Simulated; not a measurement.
# CH6Sn2 at 2 levels of theory: results, times and hardware

CH6Sn2 (SMILES [CH3][SnH]=[SnH2]) has 9 atoms, and is taken here as neutral and with spin multiplicity 1. A run at the r²SCAN-D4/def2-SVP level (96 basis functions) finished in 3.3 s, on 1 thread of an Arm Neoverse V1. Every run below took under ten seconds.

Neighbour distances: Sn–Sn 2.83 Å, Sn–C 2.22 Å, Sn–H 1.78 to 1.82 Å, C–H 1.09 Å. Single points, run with an electronic-structure code. Each run used 1 thread of an Arm Neoverse V1.

| Method | Basis | Energy (hartree) | Wall time | Notes |
| --- | --- | --- | --- | --- |
| r²SCAN-D4 | def2-SVP (96 functions) | −470.35841 | 3.3 s | no search from other starts; core potential |
| HF | STO-3G (65 functions) | −11967.40620 | 1.7 s |  |

No cost ratio is given, since the runs differ in settings.

The r²SCAN-D4/def2-SVP run was launched with `dft run input.yaml --threads 1 --pin off --max-ram 2610MiB --events-out events.jsonl --progress --plain --runs-dir runs`.

Times are wall-clock times, each measured once on a shared host, where other jobs can slow it. The times of the program are those of a development build of December 2026. Unless noted, its times include a search for a lower state from other starts. Results belong to these settings; their convergence is not shown here.
